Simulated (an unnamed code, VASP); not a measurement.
# How long does HSE06 take for Zn7Se8?

The system is a supercell of composition Zn7Se8. A run at the HSE06 level (15 atoms, 2×2×2 k mesh) took 39 min in VASP, on one NVIDIA H100 GPU and 4 MPI ranks on an AMD EPYC 7R13 (Zen 3).

Cell: 15 atoms, edges of 8.062 Å, angles of 60°, 24.70 Å³ per atom. Single point with forces, stress and fields on a grid, run with VASP 6.6.1. Settings: plane waves to 400 eV with PAW (Se, Zn); a 2×2×2 k mesh; no spin polarisation. HSE06 (PRECFOCK = Fast) took 39 min on one NVIDIA H100 GPU and 4 MPI ranks on an AMD EPYC 7R13 (Zen 3). Result: no gap, pressure −1.5 GPa, largest force 0.024 eV/Å.

The time of HSE06 includes a first step with PBE, which took 6.3 min. A busy host probably lengthened the run of HSE06.

Another structure of this composition, at the start: 15 atoms, edges of 8.106 Å, angles of 60°, 25.11 Å³ per atom. Relaxation of the atoms, run with the unnamed code. Further output: populations and fields on a grid. Settings: plane waves to 420 eV with PAW; a 2×2×2 k mesh; spin-polarised; PBE. Result: no gap, net moment 1.25 μB.

Each step of the HSE06 run was launched with `mpirun -np 4 vasp_std > vasp.out`.

Times are wall-clock times, each measured once on a shared host, where other jobs can slow it. Other jobs may have used the GPU too. The unnamed code was a development build of December 2026. The 2×2×2 mesh is coarse, and a denser one would cost more. The results hold for the settings shown, and need not be converged.
